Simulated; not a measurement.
The cost of calculations on BSi2PH8

BSi2PH8 (SMILES [BH3-][SiH+]P[SiH3]) has 12 atoms, and is taken here as neutral and with spin multiplicity 1. A run at the r²SCAN-D4/def2-SVP level (108 basis functions) needed 1.0 s, on 2 threads of an Intel Xeon 6975P-C (Granite Rapids). Every run below took under ten seconds.

Neighbour distances include: Si–P 2.23 to 2.26 Å, B–Si 1.96 Å, P–H 1.39 Å, Si–H 1.46 to 1.49 Å. Single points, computed with an electronic-structure code. Each run used 2 threads of an Intel Xeon 6975P-C (Granite Rapids).

Method     Basis                     Energy (hartree)  HOMO–LUMO gap (eV)  Wall time  Notes
r²SCAN-D4  def2-SVP (108 functions)  −949.52813        2.93                1.0 s      no search from other starts
HF         STO-3G (40 functions)     −937.10350        –                   0.14 s

No cost ratio is given, since the runs differ in settings.

The r²SCAN-D4/def2-SVP run was launched with:
    dft run input.yaml --threads 2 --pin off --max-ram 4350MiB --events-out events.jsonl --progress --plain --runs-dir runs

Times are wall-clock times, each measured once on a shared host, where other jobs can slow it. The program was a development build of December 2026, and later builds may differ in speed. Unless noted, its times include a search for a lower state from other starts. The results hold for the settings shown, and need not be converged.
